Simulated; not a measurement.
# HCl: results and run times by method

HCl has 2 atoms, and is taken here with a charge of −1 and with spin multiplicity 2. A run at the CCSD(T)/def2-TZVPP level (56 basis functions) took 1.1 s, on 1 thread of an Arm Neoverse V1.

No bond of normal length joins Cl and H, which come within 2.18 Å. Single points, run with an electronic-structure code. Settings: def2-TZVPP (56 functions); unrestricted. Hardware for each run: 1 thread of an Arm Neoverse V1.

| Method | Energy (hartree) | Correlation energy (hartree) | Wall time | Notes |
| --- | --- | --- | --- | --- |
| PBE | −460.59258 | – | 0.56 s |  |
| SVWN5 | −459.28303 | – | 0.34 s |  |
| r²SCAN | −460.75523 | – | 1.4 s |  |
| HF | −460.05273 | – | 0.24 s |  |
| B3LYP | −460.80555 | – | 0.58 s |  |
| PBE0-D4 | −460.63006 | – | 0.62 s |  |
| ωB97M-V | −460.74923 | – | 2.2 s |  |
| B2PLYP | −460.64905 | – | 0.93 s | 5 frozen orbitals |
| MP2 | −460.25782 | −0.20509 | 0.28 s | 5 frozen orbitals |
| RPA@PBE | −460.39613 | −0.35926 | 0.77 s | 5 frozen orbitals |
| CCSD(T) | −460.28498 | −0.23225 | 1.1 s | 5 frozen orbitals |

No ratio to PBE is drawn for the higher levels, because of different settings or searches for a lower state. MP2 gives 88 % of the correlation energy of CCSD(T).

The CCSD(T) run was launched with `dft run molecule.yaml --threads 1 --pin off --max-ram 3480MiB --events-out events.jsonl --progress --plain --runs-dir runs`.

Times are wall-clock times, each measured once on a host shared with other jobs, which makes it rough. The times of the program are those of a development build of December 2026. Unless noted, its times include a search for a lower state from other starts. Results belong to these settings; their convergence is not shown here.
